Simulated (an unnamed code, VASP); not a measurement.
# Be3GaSb3: PBEsol and r²SCAN

The system is a crystal of composition Be3GaSb3. A relaxation of cell and atoms at the r²SCAN+rVV10 level (7 atoms, 6×6×6 k mesh) finished in 10 min in VASP, with 1 MPI rank on an Intel Xeon.

Starting cell: 7 atoms, space group Pm-3m, edges of 5.017 Å, angles of 90°, 18.04 Å³ per atom. Relaxation of cell and atoms, computed with VASP 6.6.1. Settings: plane waves to 660 eV with PAW (Be, Ga_d, Sb); a 6×6×6 k mesh; no spin polarisation. r²SCAN+rVV10 took 10 min with 1 MPI rank on an Intel Xeon. Result: relaxed volume 18.58 Å³/atom, no gap.

The time of r²SCAN+rVV10 includes a first relaxation with PBE, which took 91 s.

Starting cell: 7 atoms, space group P1, edges of 4.971, 5.033 and 4.968 Å, angles of 89.9°, 90.6° and 90.5°, 17.75 Å³ per atom. Relaxation of cell and atoms, run with the unnamed code. Settings: plane waves to 420 eV with PAW; a 4×4×4 k mesh; no spin polarisation; PBEsol. Result: relaxed volume 17.95 Å³/atom, no gap.

Each step of the r²SCAN+rVV10 run was launched with `mpirun -np 1 vasp_std > vasp.out`.

Times are wall-clock times, each measured once on a host shared with other jobs, which makes it rough. The unnamed code was a development build of December 2026. The results hold for the settings shown, and need not be converged.
